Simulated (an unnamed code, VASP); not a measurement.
How long does PBE0 take for PbBiO2Cl?

The system is a crystal of composition PbBiO2Cl with a charge of +2 per cell. A run at the PBE0 level (10 atoms, 2×2×2 k mesh) finished in 5.8 min in VASP, with 4 MPI ranks on an Intel Xeon Platinum 8259CL (Cascade Lake).

Cell: 10 atoms, space group Cmcm, edges of 5.680, 5.628 and 6.885 Å, angles of 90°, 114.4° and 90°, 20.05 Å³ per atom. Single point with forces, stress and fields on a grid, run with VASP 6.6.1. Settings: plane waves to 520 eV with PAW (Bi_d, Cl, O, Pb_d); a 2×2×2 k mesh; no spin polarisation. PBE0 (PRECFOCK = Fast) took 5.8 min with 4 MPI ranks on an Intel Xeon Platinum 8259CL (Cascade Lake). Result: no gap, largest force 2.055 eV/Å.

The forces show that the atoms are well away from equilibrium. The time of PBE0 includes a first step with PBE, which took 25 s.

The cell is the same as above. Single point with forces, stress and fields on a grid, computed with the unnamed code. Settings: plane waves to 420 eV with PAW; a 4×3×4 k mesh; no spin polarisation. PBE result: no gap, largest force 1.287 eV/Å.

The forces show that the atoms are well away from equilibrium.

Each step of the PBE0 run was launched with:
    mpirun -np 4 vasp_std > vasp.out

Each time is the wall time of a single run on a host shared with other jobs, which makes it rough. The unnamed code was a development build of December 2026. The 2×2×2 mesh is coarse, and a denser one would cost more. The results hold for the settings shown, and need not be converged.
